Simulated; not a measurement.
# How long does r²SCAN take for MnB6?

The system is a crystal of composition MnB6. A run at the r²SCAN level (7 atoms, 12×12×6 k mesh) finished in 8.5 s, on 1 thread of an Intel Xeon 6975P-C (Granite Rapids). Every run below took under a minute.

Cell: 7 atoms, space group P6/mmm, edges of 3.566, 3.566 and 5.399 Å, angles of 90°, 90° and 120°, 8.50 Å³ per atom. Single points with forces and stress, run with an electronic-structure code. Settings: a 12×12×6 k mesh; no spin polarisation. Each one ran with 1 thread of an Intel Xeon 6975P-C (Granite Rapids).

| Method | Basis | Gap (eV) | Pressure (GPa) | Largest force (eV/Å) | Wall time | Notes |
| --- | --- | --- | --- | --- | --- | --- |
| PBE | PAW, 420 eV | none | 0.0 | 0.000 | 43 s | also bands on a path, DOS, Bader charges, populations and fields on a grid |
| r²SCAN | PAW, 500 eV | none | −2.7 | 0.100 | 8.5 s |  |

No cost ratio is given, since the runs differ in settings.

The r²SCAN run was launched with `dft run input.yaml --threads 1 --pin off --max-ram 2560MiB --backend cpu --events-out ev --progress --plain --runs-dir out`.

Times are wall-clock times, each measured once on a shared host, where other jobs can slow it. The program was a development build of December 2026, and later builds may differ in speed. The results hold for the settings shown, and need not be converged.
